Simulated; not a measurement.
What BHLYP and B3LYP cost for BPH4OCl2

BPH4OCl2 has 9 atoms, and is taken here as neutral and with spin multiplicity 1. A geometry optimisation at the B3LYP-D4/def2-SVP level (102 basis functions) needed 65 s, on 2 threads of an Intel Xeon 6975P-C (Granite Rapids).

Neighbour distances at the start: B–Cl 1.74 to 1.77 Å, B–P 1.91 Å, P–H 1.41 Å, O–H 0.96 to 0.98 Å. No bond of normal length joins BPH2Cl2 and H2O, which come within 2.61 Å. Geometry optimisation, run with an electronic-structure code. Settings: def2-SVP (102 functions). BHLYP-D4 took 75 s on 2 threads of an Arm Neoverse V2. Result: energy −1363.80353 hartree, dipole 4.44 D.

Neighbour distances at the start: B–Cl 1.76 to 1.78 Å, B–P 1.92 Å, P–H 1.42 Å, O–H 0.97 to 0.99 Å. No bond of normal length joins BPH2Cl2 and H2O, which come within 2.61 Å. Geometry optimisation, computed with an electronic-structure code. Settings: def2-SVP (102 functions). B3LYP-D4 took 65 s on 2 threads of an Intel Xeon 6975P-C (Granite Rapids). Result: energy −1363.90986 hartree, dipole 4.15 D.

The B3LYP-D4 run was launched with:
    dft run input.yaml --threads 2 --pin off --max-ram 3072MiB --backend cpu --events-out ev --progress --plain --runs-dir out

Times are wall-clock times, each measured once on a host shared with other jobs, which makes it rough. The times of the program are those of a development build of December 2026. Unless noted, its times include a search for a lower state from other starts. Results belong to these settings; their convergence is not shown here.
